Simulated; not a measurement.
# Timings for Ta7Ru8Sb: PBEsol and r²SCAN

The system is a crystal of composition Ta7Ru8Sb. A relaxation of cell and atoms at the r²SCAN level (16 atoms, 6×6×6 k mesh) needed 3.1 min, on 2 threads of an Arm Neoverse V2.

Starting cell: 16 atoms, space group Pm-3m, edges of 6.333 Å, angles of 90°, 15.88 Å³ per atom. Relaxation of cell and atoms, run with an electronic-structure code. Settings: plane waves to 500 eV with PAW; a 6×6×6 k mesh; no spin polarisation. r²SCAN took 3.1 min on 2 threads of an Arm Neoverse V2. Result: relaxed volume 15.76 Å³/atom, no gap.

Starting cell: 16 atoms, space group Pm-3m, edges of 6.303 Å, angles of 90°, 15.65 Å³ per atom. Relaxation of cell and atoms, run with an electronic-structure code. Settings: plane waves to 420 eV with PAW; a 6×6×6 k mesh; no spin polarisation. PBEsol took 1.9 min on 2 threads of an Arm Neoverse V2. Result: relaxed volume 15.54 Å³/atom, no gap.

The r²SCAN run was launched with `dft run input.yaml --threads 2 --pin off --max-ram 5120MiB --backend cpu --events-out ev --progress --plain --runs-dir out`.

Each time is the wall time of a single run on a shared host, where other jobs can slow it. The times of the program are those of a development build of December 2026. Results belong to these settings; their convergence is not shown here.
